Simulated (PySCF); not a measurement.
# C6H10O: results and run times by method

C6H10O (SMILES COC1C=C(C)C1) has 17 atoms, and is taken here as neutral and with spin multiplicity 1. An NMR calculation at the PBE0/pcSseg-1 level (169 basis functions) finished in 24 s in PySCF, on 1 thread of an Arm Neoverse V2.

Neighbour distances: C–O 1.40 Å, C–C 1.33 to 1.55 Å, C–H 1.07 to 1.10 Å. NMR calculations with field gradients, computed with PySCF 2.14.0 (with in-house routines). Settings: pcSseg-1 (169 functions); density fitting. Hardware for each run: 1 thread of an Arm Neoverse V2.

| Method | Mean C shielding (ppm) | Mean H shielding (ppm) | HOMO–LUMO gap (eV) | Wall time | Notes |
| --- | --- | --- | --- | --- | --- |
| PW91 | 98.3 | 28.42 | 4.99 | 29 s | also a triplet excitation |
| PBE0 | 104.5 | 28.55 | 7.49 | 24 s | also fields on a grid |

No ratio is drawn from the two times, since the runs differ in settings.

Each time is the wall time of a single run on a host shared with other jobs, which makes it rough. Results belong to these settings; their convergence is not shown here.
